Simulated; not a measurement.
CdSi63C63 at 3 levels of theory: results, times and hardware

The system is a supercell of composition CdSi63C63 with a charge of −1 per cell. A run at the HSE06 level (127 atoms, 1×1×1 shifted k mesh) took 78 s, on one NVIDIA H100 GPU and 4 threads of an AMD EPYC 7R13 (Zen 3), building on an earlier run. Every run below took under five minutes.

Cell: 127 atoms, edges of 12.388 Å, angles of 60°, 10.58 Å³ per atom. Single points with forces, computed with an electronic-structure code. Settings: spin-polarised; total moment held. Each run used one NVIDIA H100 GPU and 4 threads of an AMD EPYC 7R13 (Zen 3).

Method  Basis                         k mesh         Gap (eV)  Largest force (eV/Å)  Net moment (μB)  Wall time  Notes
PBE     PAW (an earlier set), 420 eV  2×2×2 shifted  none      0.285                 1.00             34 s       started from an earlier run; also populations, field gradients and analysis of states
r²SCAN  PAW (an earlier set), 500 eV  2×2×2 shifted  none      0.389                 1.00             14 s
HSE06   PAW (an earlier set), 420 eV  1×1×1 shifted  –         0.306                 –                78 s       started from an earlier run; also populations, field gradients and analysis of states

No ratio to PBE is drawn for r²SCAN or HSE06, since the runs differ in settings. At one k point in this cell, the results of HSE06 may be off.

Times are wall-clock times, each measured once on a shared host, where other jobs can slow it. Other jobs may have used the GPU too. The program was a development build of December 2026, and later builds may differ in speed. With spin, its times can include a search for a lower state. The results hold for the settings shown, and need not be converged.
